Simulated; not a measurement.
# Timings for C2H5Si2: PBE, CCSD(T) and more

C2H5Si2 has 9 atoms, and is taken here with a charge of +1 and with spin multiplicity 1. A run at the CCSD(T)/def2-TZVPP level (216 basis functions) needed 82 s, on 2 threads of an Arm Neoverse V1. Every run below took under five minutes.

Neighbour distances include: Si–Si 2.53 Å, Si–C 1.79 to 2.16 Å, C–C 1.43 Å, Si–H 1.47 to 1.48 Å. Single points, computed with an electronic-structure code. Settings: def2-TZVPP (216 functions). Each one ran with 2 threads of an Arm Neoverse V1.

| Method | Energy (hartree) | Correlation energy (hartree) | HOMO–LUMO gap (eV) | Wall time | Notes |
| --- | --- | --- | --- | --- | --- |
| PBE-D4 | −657.50702 | – | – | 3.3 s |  |
| r²SCAN-D4 | −657.79937 | – | – | 7.5 s |  |
| B3LYP-D4 | −657.95603 | – | – | 4.2 s |  |
| PBE0-D4 | −657.56724 | – | 4.01 | 4.7 s |  |
| ωB97M-V | −657.82277 | – | – | 16 s |  |
| CCSD(T) | −656.82965 | −0.60525 | – | 82 s | 12 frozen orbitals |

At the same numerical settings on the same kind of machine, r²SCAN-D4 took about 2.3 times as long as PBE-D4, ωB97M-V about 4.7 times and CCSD(T) about 25 times.

The CCSD(T) run was launched with `dft run in.yaml --threads 2 --pin off --events-out ev --progress --plain --max-ram 4352MiB`.

Each time is the wall time of a single run on a shared host, where other jobs can slow it. The program was a development build of December 2026, and later builds may differ in speed. Unless noted, its times include a search for a lower state from other starts. The results hold for the settings shown, and need not be converged.
